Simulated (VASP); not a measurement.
# Ta3W3 at 3 levels of theory: results, times and hardware

The system is a slab of composition Ta3W3. A run at the r²SCAN level (6 atoms, 7×7×1 k mesh) needed 19 min in VASP, with 1 MPI rank on an Intel Xeon 6975P-C (Granite Rapids).

Cell: 6 atoms, edges of 2.816, 2.816 and 26.303 Å, angles of 90°, 90° and 110°. Single points with forces and stress, run with VASP 6.6.1. Settings: plane waves to 520 eV with PAW (Ta_pv, W_sv); no spin polarisation.
- PBE (10×10×1 mesh): 6.4 min with 1 MPI rank on an Intel Xeon 6975P-C (Granite Rapids); no gap, largest force 0.595 eV/Å
- PBEsol (7×7×1 mesh): 4.5 min with 1 MPI rank on an Intel Xeon Platinum 8488C (Sapphire Rapids); no gap, largest force 0.674 eV/Å
- r²SCAN (7×7×1 mesh): 19 min with 1 MPI rank on an Intel Xeon 6975P-C (Granite Rapids); no gap, largest force 0.536 eV/Å

No ratio to PBE is drawn for r²SCAN, since the runs differ in settings. The forces show that the atoms are well away from equilibrium. A busy host probably lengthened the run of PBE.

The r²SCAN run was launched with `mpirun -np 1 vasp_std > vasp.out`.

Times are wall-clock times, each measured once on a shared host, where other jobs can slow it. The results hold for the settings shown, and need not be converged.
